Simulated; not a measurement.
# CH7GaSn at 2 levels of theory: results, times and hardware

CH7GaSn has 10 atoms, and is taken here as neutral and with spin multiplicity 1. A run at the r²SCAN-D4/def2-SVP level (107 basis functions) took 2.1 s, on 2 threads of an Arm Neoverse V2.

Neighbour distances: Ga–Sn 2.60 Å, Sn–H 1.79 Å, Ga–H 1.73 Å, C–H 1.08 to 1.09 Å. No bond of normal length joins CH4 and GaSnH3, which come within 2.72 Å. Single points, computed with an electronic-structure code. Hardware for each run: 2 threads of an Arm Neoverse V2.

| Method | Basis | Energy (hartree) | HOMO–LUMO gap (eV) | Wall time | Notes |
| --- | --- | --- | --- | --- | --- |
| r²SCAN-D4 | def2-SVP (107 functions) | −2181.18249 | 2.96 | 2.1 s | no search from other starts; core potential |
| HF | STO-3G (57 functions) | −7905.50115 | – | 2.1 s |  |

No ratio is drawn from the two times, since the runs differ in settings.

The r²SCAN-D4/def2-SVP run was launched with `dft run input.yaml --threads 2 --pin off --max-ram 4350MiB --events-out events.jsonl --progress --plain --runs-dir runs`.

Times are wall-clock times, each measured once on a host shared with other jobs, which makes it rough. The program was a development build of December 2026, and later builds may differ in speed. Unless noted, its times include a search for a lower state from other starts. Results belong to these settings; their convergence is not shown here.
